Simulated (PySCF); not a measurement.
# CH2BF3O: results and run times by method

CH2BF3O (SMILES BOC(F)(F)F) has 8 atoms, and is taken here as neutral and with spin multiplicity 1. An NMR calculation at the PBE0/pcSseg-1 level (112 basis functions) took 9.3 s in PySCF, on 1 thread of an Arm Neoverse N1. Every run below took under a minute.

Neighbour distances: C–F 1.32 to 1.33 Å, C–O 1.36 Å, B–O 1.37 Å, B–H 1.20 Å. NMR calculations, run with PySCF 2.14.0 (with in-house routines). Settings: density fitting. Hardware for each run: 1 thread of an Arm Neoverse N1.
- PBE (pcSseg-2, 244 functions): 43 s; mean C shielding 41.9 ppm, mean H shielding 25.63 ppm, HOMO–LUMO gap 5.80 eV
- PBE0 (pcSseg-1, 112 functions; continuum solvent, cyclohexane): 9.3 s; mean C shielding 57.1 ppm, mean H shielding 25.79 ppm, HOMO–LUMO gap 8.46 eV

No ratio is drawn from the two times, since the runs differ in settings.

Each time is the wall time of a single run on a host shared with other jobs, which makes it rough. Results belong to these settings; their convergence is not shown here.
